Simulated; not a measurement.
What PBE and CCSD(T) cost for C3H10AlS

C3H10AlS has 15 atoms, and is taken here as neutral and with spin multiplicity 2. A run at the CCSD(T)/def2-TZVPP level (317 basis functions) needed 16 s, on one NVIDIA H100 GPU and 5 threads of an AMD EPYC 7R13 (Zen 3). Every run below took under a minute.

Neighbour distances: Al–S 2.62 Å, Al–C 1.95 to 1.97 Å, S–H 1.34 Å, C–H 1.09 to 1.10 Å. Single points, run with an electronic-structure code. Settings: unrestricted.

Method     Basis                       Energy (hartree)  Correlation energy (hartree)  Wall time  Hardware                                            Notes
BLYP-D4    def2-TZVPP (317 functions)  −760.93213        –                             7.0 s      1 × NVIDIA H100 + 5 threads, AMD EPYC 7R13 (Zen 3)
PBE-D4     def2-TZVPP (317 functions)  −760.50806        –                             8.5 s      1 × NVIDIA H100 + 5 threads, AMD EPYC 7R13 (Zen 3)
B97M-V     def2-TZVPP (317 functions)  −760.83476        –                             8.0 s      1 × NVIDIA H100 + 5 threads, AMD EPYC 7R13 (Zen 3)
r²SCAN-D4  def2-TZVPP (317 functions)  −760.86470        –                             4.6 s      1 × NVIDIA H100 + 5 threads, AMD EPYC 7R13 (Zen 3)
HF         STO-3G (43 functions)       −750.22844        –                             0.30 s     5 threads, AMD EPYC 7R13 (Zen 3)
B3LYP-D4   def2-TZVPP (317 functions)  −761.06160        –                             6.5 s      1 × NVIDIA H100 + 5 threads, AMD EPYC 7R13 (Zen 3)
PBE0-D4    def2-TZVPP (317 functions)  −760.59153        –                             6.5 s      1 × NVIDIA H100 + 5 threads, AMD EPYC 7R13 (Zen 3)
ωB97M-V    def2-TZVPP (317 functions)  −760.86557        –                             8.5 s      1 × NVIDIA H100 + 5 threads, AMD EPYC 7R13 (Zen 3)
PBE-QIDH   def2-TZVPP (317 functions)  −760.39274        –                             6.5 s      1 × NVIDIA H100 + 5 threads, AMD EPYC 7R13 (Zen 3)  13 frozen orbitals
MP2        def2-QZVPP (611 functions)  −759.78295        −0.83829                      8.0 s      1 × NVIDIA H100 + 5 threads, AMD EPYC 7R13 (Zen 3)  13 frozen orbitals
RPA@PBE    def2-TZVPP (317 functions)  −760.25732        −1.39149                      9.0 s      1 × NVIDIA H100 + 5 threads, AMD EPYC 7R13 (Zen 3)  13 frozen orbitals
CCSD(T)    def2-TZVPP (317 functions)  −759.81180        −0.89136                      16 s       1 × NVIDIA H100 + 5 threads, AMD EPYC 7R13 (Zen 3)  13 frozen orbitals

No ratio to PBE-D4/def2-TZVPP is drawn for the higher levels, because of different settings or searches for a lower state. A busy host probably lengthened the runs of BLYP-D4/def2-TZVPP and PBE-D4/def2-TZVPP.

The CCSD(T)/def2-TZVPP run was launched with:
    dft run in.yaml --threads 5 --pin off --events-out ev --progress --plain --max-ram 66560MiB --backend cuda --devices 0, --max-vram 37GiB

Each time is the wall time of a single run on a shared host, where other jobs can slow it. Other jobs may have used the GPU too. The program was a development build of December 2026, and later builds may differ in speed. Unless noted, its times include a search for a lower state from other starts. Results belong to these settings; their convergence is not shown here.
